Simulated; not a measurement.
# YCuO2 at 4 levels of theory: results, times and hardware

The system is a crystal of composition YCuO2. A run at the HSE06 level (4 atoms, 6×6×6 k mesh) needed 7.7 min, on 2 threads of an Intel Xeon at 2.5 GHz (Skylake/Cascade Lake). Every run below took under ten minutes.

Cell: 4 atoms, space group R-3m, edges of 5.171 Å, angles of 38.8°, 12.19 Å³ per atom. Single points with forces, stress and bands on a path, run with an electronic-structure code. Settings: no spin polarisation. Hardware for each run: 2 threads of an Intel Xeon at 2.5 GHz (Skylake/Cascade Lake).

| Method | Basis | k mesh | Gap (eV) | Pressure (GPa) | Largest force (eV/Å) | Wall time |
| --- | --- | --- | --- | --- | --- | --- |
| PBE | PAW, 420 eV | 8×8×8 | 0.81 | 3.4 | 0.008 | 7.6 s |
| r²SCAN | PAW, 500 eV | 8×8×8 | 1.24 | 0.0 | 0.000 | 20 s |
| HSE06 | PAW, 420 eV | 6×6×6 | 2.75 | −0.1 | 0.303 | 7.7 min |

No ratio to PBE is drawn for r²SCAN or HSE06, since the runs differ in settings.

Starting cell: 4 atoms, space group R-3m, edges of 6.199 Å, angles of 30.9°, 13.95 Å³ per atom. Relaxation of cell and atoms, run with an electronic-structure code. Settings: plane waves to 500 eV with PAW; a 6×6×6 k mesh; no spin polarisation. r²SCAN+U (U = 4 eV on Cu) took 58 s on 1 thread of an Arm Neoverse V1. Result: relaxed volume 15.37 Å³/atom, gap 3.39 eV.

The HSE06 run was launched with `dft run input.yaml --threads 2 --pin off --max-ram 2211MiB --backend cpu --events-out ev --progress --plain --runs-dir out`.

Times are wall-clock times, each measured once on a shared host, where other jobs can slow it. The program was a development build of December 2026, and later builds may differ in speed. Gaps are read on the k mesh, which can miss the band edges. Results belong to these settings; their convergence is not shown here.
